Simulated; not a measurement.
# Timings for B2H2O2: r²SCAN, CCSD(T) and more

B2H2O2 has 6 atoms, and is taken here as neutral and with spin multiplicity 1. A run at the CCSD(T)/def2-TZVPP level (152 basis functions) needed 12 s, on 2 threads of an Intel Xeon at 2.5 GHz (Skylake/Cascade Lake).

Neighbour distances: B–O 1.40 Å, B–B 1.80 Å, B–H 1.19 Å. Single points, computed with an electronic-structure code. Each one ran with 2 threads of an Intel Xeon at 2.5 GHz (Skylake/Cascade Lake).

| Method | Basis | Energy (hartree) | Correlation energy (hartree) | HOMO–LUMO gap (eV) | Wall time | Notes |
| --- | --- | --- | --- | --- | --- | --- |
| PBE0 | def2-TZVPD (172 functions) | −201.33118 | – | 8.53 | 5.7 s | also forces |
| CCSD(T) | def2-TZVPP (152 functions) | −201.17296 | −0.68480 | – | 12 s | 4 frozen orbitals |

No ratio is drawn from the two times, since the runs differ in settings.

Another geometry was used too. Neighbour distances: B–O 1.39 Å, B–B 1.77 Å, B–H 1.16 Å. Single point, computed with an electronic-structure code. Settings: def2-SVP (66 functions); no search from other starts. r²SCAN-D4 took 1.6 s on 2 threads of an Intel Xeon at 2.5 GHz (Skylake/Cascade Lake). Result: energy −201.21248 hartree.

The CCSD(T)/def2-TZVPP run was launched with `dft run input.yaml --threads 2 --pin off --max-ram 4350MiB --events-out events.jsonl --progress --plain --runs-dir runs`.

Each time is the wall time of a single run on a host shared with other jobs, which makes it rough. The program was a development build of December 2026, and later builds may differ in speed. Unless noted, its times include a search for a lower state from other starts. The results hold for the settings shown, and need not be converged.
